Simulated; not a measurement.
# Timings for CH5GaSn: r²SCAN and B3LYP

CH5GaSn has 8 atoms, and is taken here with a charge of +1 and with spin multiplicity 2. A run at the B3LYP/def2-TZVPD level (192 basis functions) finished in 19 s, on 2 threads of an Arm Neoverse N1. Every run below took under a minute.

Neighbour distances: Sn–C 2.14 Å, Ga–C 2.03 Å, Sn–H 1.71 Å, C–H 1.10 Å. Single point with forces, computed with an electronic-structure code. Settings: def2-TZVPP (199 functions); restricted open-shell; core potential. r²SCAN+rVV10 took 45 s on 2 threads of an Arm Neoverse N1. Result: energy −2179.88780 hartree.

Another geometry was used too. Neighbour distances: Sn–C 2.21 Å, Ga–C 2.07 Å, Sn–H 1.63 to 1.83 Å, C–H 1.03 to 1.17 Å. The geometry need not be a minimum. Single point, run with an electronic-structure code. Settings: def2-TZVPD (192 functions); unrestricted; core potential. B3LYP took 19 s on 2 threads of an Arm Neoverse N1. Result: energy −2180.07551 hartree.

The B3LYP/def2-TZVPD run was launched with `dft run in.yaml --threads 2 --pin off --events-out ev --progress --plain --max-ram 4352MiB`.

Each time is the wall time of a single run on a shared host, where other jobs can slow it. The program was a development build of December 2026, and later builds may differ in speed. Unless noted, its times include a search for a lower state from other starts. Results belong to these settings; their convergence is not shown here.
